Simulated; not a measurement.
# What PBE and r²SCAN cost for LiWSbO6

The system is a crystal of composition LiWSbO6. A run at the r²SCAN level (18 atoms, 5×5×5 k mesh) finished in 1.9 min, on 1 thread of an Arm Neoverse V2. Every run below took under five minutes.

Cell: 18 atoms, space group Imma, edges of 7.317 Å, angles of 121°, 119° and 90°, 15.38 Å³ per atom. Single points with forces, stress, populations and field gradients, run with an electronic-structure code. Settings: a 5×5×5 k mesh; no spin polarisation. Hardware for each run: 1 thread of an Arm Neoverse V2.

| Method | Basis | Gap (eV) | Pressure (GPa) | Largest force (eV/Å) | Wall time |
| --- | --- | --- | --- | --- | --- |
| PBE | PAW, 420 eV | 2.59 | −2.5 | 0.580 | 55 s |
| r²SCAN | PAW, 500 eV | 3.01 | −7.4 | 0.769 | 1.9 min |

No cost ratio is given, since the runs differ in settings. The forces show that the atoms are well away from equilibrium.

The r²SCAN run was launched with `dft run input.yaml --threads 1 --pin off --max-ram 2560MiB --backend cpu --events-out ev --progress --plain --runs-dir out`.

Each time is the wall time of a single run on a host shared with other jobs, which makes it rough. The program was a development build of December 2026, and later builds may differ in speed. Gaps are read on the k mesh, which can miss the band edges. The results hold for the settings shown, and need not be converged.
